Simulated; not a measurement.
# CuZn15Si16P32 at 2 levels of theory: results, times and hardware

The system is a supercell of composition CuZn15Si16P32. A run at the HSE06 level (64 atoms, 1×1×1 shifted k mesh) took 60 s, on one NVIDIA GB300 GPU and 8 threads of an Arm Neoverse V2.

Cell: 64 atoms, edges of 10.705, 10.705 and 10.445 Å, angles of 90°, 18.70 Å³ per atom. Single point with forces, populations and analysis of states, run with an electronic-structure code. Settings: plane waves to 420 eV with PAW; a 1×1×1 shifted k mesh; spin-polarised; symmetry off. HSE06 took 60 s on one NVIDIA GB300 GPU and 8 threads of an Arm Neoverse V2. Result: largest force 0.555 eV/Å.

At one k point in this cell, the results of HSE06 may be off. The forces show that the atoms are well away from equilibrium.

Starting cell: 64 atoms, edges of 10.705, 10.705 and 10.445 Å, angles of 90°, 18.70 Å³ per atom. Its atoms' positions may differ from those above. Relaxation of the atoms, computed with an electronic-structure code. Further output: populations. Settings: plane waves to 420 eV with PAW; a 1×1×1 shifted k mesh; spin-polarised; symmetry off. PBEsol took 9.6 s on one NVIDIA GB300 GPU and 8 threads of an Arm Neoverse V2. Result: gap 0.11 eV, net moment 0.99 μB.

The HSE06 run was launched with `dft run in.yaml --threads 8 --pin off --max-ram 118750MiB --runs-dir r --events-out ev --progress --plain --backend cuda --devices 0,`.

Each time is the wall time of a single run on a shared host, where other jobs can slow it. Other jobs may have used the GPU too. The times of the program are those of a development build of December 2026. With spin, its times can include a search for a lower state. Gaps lie between the cell's highest filled and lowest empty level on the k mesh. The results hold for the settings shown, and need not be converged.
